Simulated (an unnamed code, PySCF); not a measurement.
What r²SCAN and CCSD(T) cost for C4H8O2S

C4H8O2S (SMILES COC(=O)CSC) has 15 atoms, and is taken here as neutral and with spin multiplicity 1. A run at the CCSD(T)/def2-SVP level (142 basis functions) took 33 s in the unnamed code, on 4 threads of an Arm Neoverse V1.

Neighbour distances: C–S 1.82 to 1.83 Å, C–O 1.21 to 1.43 Å, C–C 1.51 Å, C–H 1.10 Å. Single points, computed with the unnamed code. Hardware for each run: 4 threads of an Arm Neoverse V1.

Method   Basis                       Energy (hartree)  Correlation energy (hartree)  Wall time  Notes
MP2      def2-TZVPP (340 functions)  −704.84309        −1.31472                      9.6 s      11 frozen orbitals
CCSD(T)  def2-SVP (142 functions)    −704.17719        −1.14546                      33 s       11 frozen orbitals

No ratio is drawn from the two times, since the runs differ in settings.

Another geometry was used too. Neighbour distances: C–S 1.81 to 1.83 Å, C–O 1.21 to 1.42 Å, C–C 1.50 Å, C–H 1.08 to 1.09 Å. NMR calculation with fields on a grid, run with PySCF 2.14.0 (with in-house routines). Settings: pcSseg-1 (166 functions); density fitting; PBE0. Result: mean C shielding 114.4 ppm, mean H shielding 28.70 ppm, HOMO–LUMO gap 6.41 eV.

Another geometry was used too. Neighbour distances: C–S 1.81 to 1.83 Å, C–O 1.20 to 1.42 Å, C–C 1.50 Å, C–H 1.08 to 1.09 Å. Single point, run with the unnamed code. Settings: def2-SVP (142 functions); no search from other starts. r²SCAN-D4 took 2.1 s on 4 threads of an Arm Neoverse V1. Result: energy −705.33520 hartree.

The CCSD(T)/def2-SVP run was launched with:
    dft run input.yaml --threads 4 --pin off --max-ram 7830MiB --events-out events.jsonl --progress --plain --runs-dir runs

Times are wall-clock times, each measured once on a shared host, where other jobs can slow it. The unnamed code was a development build of December 2026, and later builds may differ in speed. Unless noted, its times include a search for a lower state from other starts. The results hold for the settings shown, and need not be converged.
